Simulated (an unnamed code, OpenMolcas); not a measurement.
How long does CCSD(T) take for C2H6Cl2Si?

C2H6Cl2Si has 11 atoms, and is taken here with a charge of +1 and with spin multiplicity 2. A run at the CCSD(T)/def2-SVP level (112 basis functions) finished in 6.9 min in the unnamed code, on 1 thread of an Arm Neoverse V1.

Neighbour distances: Si–Cl 2.06 Å, Si–C 1.85 Å, C–H 1.09 Å. Single points, computed with the unnamed code. Settings: def2-SVP (112 functions); unrestricted. Each run used 1 thread of an Arm Neoverse V1.

Method    Energy (hartree)  Correlation energy (hartree)  Wall time  Notes
PBE       −1288.39671       –                             39 s
SVWN5     −1284.15405       –                             21 s
r²SCAN    −1288.90384       –                             95 s
HF        −1286.46697       –                             65 s
B3LYP     −1289.07579       –                             57 s
HSE06     −1288.48024       –                             68 s
ωB97M-V   −1288.90361       –                             5.7 min
PBE-QIDH  −1288.16042       –                             62 s       17 frozen orbitals
MP2       −1287.09655       −0.62958                      82 s       17 frozen orbitals
RPA@PBE   −1287.53086       −1.11436                      68 s       17 frozen orbitals
CCSD(T)   −1287.19635       −0.72938                      6.9 min    17 frozen orbitals

No ratio to PBE is drawn for the higher levels, because of different settings or searches for a lower state. MP2 gives 86 % of the correlation energy of CCSD(T). The T1 diagnostic reaches 0.089, so coupled cluster is less dependable here than usual.

The geometry is the same as above. Single points, computed with OpenMolcas 26.06. Settings: def2-SVP (112 functions); unrestricted. Hardware for each run: 1 thread of an Intel Xeon 6975P-C (Granite Rapids).

Method  Energy (hartree)
PBE     −1288.39671
r²SCAN  −1288.90385
HF      −1286.46384
B3LYP   −1289.07579

The CCSD(T) run was launched with:
    dft run molecule.yaml --threads 1 --pin off --max-ram 3480MiB --events-out events.jsonl --progress --plain --runs-dir runs

Times are wall-clock times, each measured once on a shared host, where other jobs can slow it. The times of the unnamed code are those of a development build of December 2026. Unless noted, its times include a search for a lower state from other starts. The results hold for the settings shown, and need not be converged.
